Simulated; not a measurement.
Timings for C6H2F2O2: r²SCAN, CCSD(T) and more

C6H2F2O2 (SMILES O=C1C=CC(=O)C(F)=C1F) has 12 atoms, and is taken here as neutral and with spin multiplicity 1. A run at the CCSD(T)/def2-SVP level (150 basis functions) needed 2.4 min, on 2 threads of an Intel Xeon at 2.7 GHz. Every run below took under five minutes.

Neighbour distances: C–F 1.31 Å, C–O 1.21 Å, C–C 1.34 to 1.49 Å, C–H 1.09 Å. Single points, computed with an electronic-structure code. Hardware for each run: 2 threads of an Intel Xeon at 2.7 GHz.

Method   Basis                       Energy (hartree)  Correlation energy (hartree)  Wall time  Notes
MP2      def2-TZVPP (338 functions)  −578.99893        −1.84671                      41 s       10 frozen orbitals
CCSD(T)  def2-SVP (150 functions)    −578.01356        −1.55537                      2.4 min    10 frozen orbitals

No cost ratio is given, since the runs differ in settings.

Another geometry was used too. Neighbour distances: C–F 1.33 Å, C–O 1.21 Å, C–C 1.33 to 1.49 Å, C–H 1.08 Å. Single point, run with an electronic-structure code. Settings: def2-SVP (150 functions); no search from other starts. r²SCAN-D4 took 5.7 s on 2 threads of an Intel Xeon at 2.7 GHz. Result: energy −579.19538 hartree, HOMO–LUMO gap 2.38 eV.

The CCSD(T)/def2-SVP run was launched with:
    dft run input.yaml --threads 2 --pin off --max-ram 5220MiB --events-out events.jsonl --progress --plain --runs-dir runs

Times are wall-clock times, each measured once on a host shared with other jobs, which makes it rough. The program was a development build of December 2026, and later builds may differ in speed. Unless noted, its times include a search for a lower state from other starts. The results hold for the settings shown, and need not be converged.
